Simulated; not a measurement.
# How long does r²SCAN take for CHBClSi?

CHBClSi (SMILES C#[B-][Si]Cl) has 5 atoms, and is taken here with a charge of −1 and with spin multiplicity 3, which need not be its ground state. A run at the r²SCAN-D4/def2-SVPD level (99 basis functions) finished in 10 s, on 1 thread of an Intel Xeon at 2.5 GHz (Skylake/Cascade Lake). Every run below took under a minute.

Neighbour distances: Si–Cl 2.40 Å, B–Si 1.88 Å, B–C 1.33 Å, C–H 1.07 Å. Single points, run with an electronic-structure code. Settings: unrestricted. Each run used 1 thread of an Intel Xeon at 2.5 GHz (Skylake/Cascade Lake).

| Method | Basis | Energy (hartree) | Wall time | Notes |
| --- | --- | --- | --- | --- |
| r²SCAN-D4 | def2-SVPD (99 functions) | −812.81912 | 10 s | no search from other starts |
| HF | STO-3G (29 functions) | −802.28069 | 6.0 s |  |

No cost ratio is given, since the runs differ in settings. ⟨S²⟩ of the unrestricted determinant reaches 2.51, against 2.00 for a pure spin state. A busy host probably lengthened the run of HF/STO-3G.

The r²SCAN-D4/def2-SVPD run was launched with `dft run input.yaml --threads 1 --pin off --max-ram 2610MiB --events-out events.jsonl --progress --plain --runs-dir runs`.

Times are wall-clock times, each measured once on a host shared with other jobs, which makes it rough. The program was a development build of December 2026, and later builds may differ in speed. Unless noted, its times include a search for a lower state from other starts. The results hold for the settings shown, and need not be converged.
